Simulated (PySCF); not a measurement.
# C2HClN3: results and run times by method

C2HClN3 (SMILES Clc1cnn[n-]1) has 7 atoms, and is taken here with a charge of −1 and with spin multiplicity 1. An NMR calculation at the PBE0/pcSseg-2 level (237 basis functions) needed 23 s in PySCF, on 1 thread of an Arm Neoverse V1. Every run below took under a minute.

Neighbour distances include: C–Cl 1.73 Å, N–N 1.32 Å, C–N 1.34 Å, C–C 1.39 Å. NMR calculations, computed with PySCF 2.14.0 (with in-house routines). Settings: density fitting. Each one ran with 1 thread of an Arm Neoverse V1.

| Method | Basis | Mean C shielding (ppm) | Mean H shielding (ppm) | HOMO–LUMO gap (eV) | Wall time | Notes |
| --- | --- | --- | --- | --- | --- | --- |
| revPBE | pcSseg-1 (114 functions) | 54.4 | 25.04 | 5.30 | 9.1 s |  |
| PBE0 | pcSseg-2 (237 functions) | 50.1 | 24.53 | 6.81 | 23 s | also field gradients |

No cost ratio is given, since the runs differ in settings.

Each time is the wall time of a single run on a host shared with other jobs, which makes it rough. Results belong to these settings; their convergence is not shown here.
